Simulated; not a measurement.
# AgSiNO at 3 levels of theory: results, times and hardware

AgSiNO (SMILES N#[Si][O][Ag]) has 4 atoms, and is taken here as neutral and with spin multiplicity 1. A run at the CCSD(T)/def2-TZVPP level (160 basis functions) finished in 88 s, on 1 thread of an Intel Xeon at 2.5 GHz (Skylake/Cascade Lake).

Neighbour distances: Ag–O 2.07 Å, Si–O 1.62 Å, Si–N 1.59 Å. Single points, computed with an electronic-structure code. Settings: core potential. Each run used 1 thread of an Intel Xeon at 2.5 GHz (Skylake/Cascade Lake).

| Method | Basis | Energy (hartree) | Correlation energy (hartree) | HOMO–LUMO gap (eV) | Dipole (D) | Wall time | Notes |
| --- | --- | --- | --- | --- | --- | --- | --- |
| PBE0 | def2-TZVPD (160 functions) | −566.16609 | – | 1.97 | 11.09 | 12 s | also forces |
| CCSD(T) | def2-TZVPP (160 functions) | −565.56576 | −1.24096 | – | – | 88 s | 7 frozen orbitals |

No cost ratio is given, since the runs differ in settings.

Another geometry was used too. Neighbour distances: Ag–O 2.05 Å, Si–O 1.56 Å, Si–N 1.56 Å. Single point, computed with an electronic-structure code. Settings: def2-SVP (77 functions); no search from other starts; core potential. r²SCAN-D4 took 3.6 s on 1 thread of an Intel Xeon at 2.5 GHz (Skylake/Cascade Lake). Result: energy −566.09342 hartree.

The CCSD(T)/def2-TZVPP run was launched with `dft run input.yaml --threads 1 --pin off --max-ram 2610MiB --events-out events.jsonl --progress --plain --runs-dir runs`.

Times are wall-clock times, each measured once on a shared host, where other jobs can slow it. The program was a development build of December 2026, and later builds may differ in speed. Unless noted, its times include a search for a lower state from other starts. Results belong to these settings; their convergence is not shown here.
